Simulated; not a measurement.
How long does CCSDT(Q) take for GaS?

GaS has 2 atoms, and is taken here as neutral and with spin multiplicity 4, which need not be its ground state. A run at the CCSDT(Q)/cc-pVTZ level (77 basis functions) finished in 3.2 min, on 1 thread of an Arm Neoverse N1.

Neighbour distances: Ga–S 2.07 Å. Single points, run with an electronic-structure code. Settings: unrestricted. Each one ran with 1 thread of an Arm Neoverse N1.

Method    Basis                   Energy (hartree)  Correlation energy (hartree)  Dipole (D)  Wall time  Notes
BLYP      cc-pVTZ (77 functions)  −2323.04132       –                             –           22 s
PBE       cc-pVTZ (77 functions)  −2322.50784       –                             –           20 s
r²SCAN    cc-pVTZ (77 functions)  −2322.93570       –                             0.13        59 s       also forces
HF        cc-pVTZ (77 functions)  −2320.76398       –                             –           6.5 s
B3LYP     cc-pVTZ (77 functions)  −2323.03628       –                             –           18 s
HSE06     cc-pVTZ (77 functions)  −2322.57538       –                             –           23 s
PBE0      cc-pVTZ (77 functions)  −2322.58283       –                             0.14        17 s       also forces
B2PLYP    cc-pVTZ (77 functions)  −2322.43241       –                             –           12 s       19 frozen orbitals
MP2       cc-pVDZ (45 functions)  −2320.81972       −0.14307                      –           7.0 s      14 frozen orbitals; also forces
RPA@PBE   cc-pVTZ (77 functions)  −2321.06758       −0.33895                      –           30 s       19 frozen orbitals
CCSD(T)   cc-pVTZ (77 functions)  −2320.96703       −0.20305                      –           47 s       19 frozen orbitals; also forces
CCSDT(Q)  cc-pVTZ (77 functions)  −2320.97204       −0.20805                      –           3.2 min    19 frozen orbitals

No ratio to PBE/cc-pVTZ is drawn for the higher levels, because of different settings or searches for a lower state. CCSDT(Q)/cc-pVTZ lies 5.01 millihartree below CCSD(T)/cc-pVTZ.

The CCSDT(Q)/cc-pVTZ run was launched with:
    dft run in.yaml --threads 1 --pin off --events-out ev --progress --plain --max-ram 2393MiB

Times are wall-clock times, each measured once on a shared host, where other jobs can slow it. The program was a development build of December 2026, and later builds may differ in speed. Unless noted, its times include a search for a lower state from other starts. The results hold for the settings shown, and need not be converged.
